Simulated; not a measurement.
# The cost of calculations on InH3O2ClF

InH3O2ClF has 8 atoms, and is taken here as neutral and with spin multiplicity 1. A geometry optimisation at the CAM-B3LYP-D4/def2-SVP level (101 basis functions) needed 45 s, on 4 threads of an Arm Neoverse V1. Every run below took under a minute.

Neighbour distances at the start: In–F 1.93 Å, In–O 1.97 Å, Cl–H 1.33 Å, O–H 0.97 Å. No bond of normal length joins InH2O2F and HCl, which come within 2.11 Å. Geometry optimisation, computed with an electronic-structure code. Settings: def2-SVP (101 functions); core potential. CAM-B3LYP-D4 took 45 s on 4 threads of an Arm Neoverse V1. Result: energy −902.08453 hartree, dipole 2.79 D.

Neighbour distances at the start: In–F 2.00 Å, In–O 2.00 Å, Cl–H 1.32 Å, O–H 0.98 Å. No bond of normal length joins InH2O2F and HCl, which come within 2.17 Å. Geometry optimisation, run with an electronic-structure code. Settings: def2-SVP (101 functions); core potential. PBE took 25 s on 2 threads of an Arm Neoverse V2. Result: energy −901.72674 hartree, dipole 1.68 D.

The CAM-B3LYP-D4 run was launched with `dft run input.yaml --threads 4 --pin off --max-ram 5120MiB --backend cpu --events-out ev --progress --plain --runs-dir out`.

Each time is the wall time of a single run on a shared host, where other jobs can slow it. The program was a development build of December 2026, and later builds may differ in speed. Unless noted, its times include a search for a lower state from other starts. The results hold for the settings shown, and need not be converged.
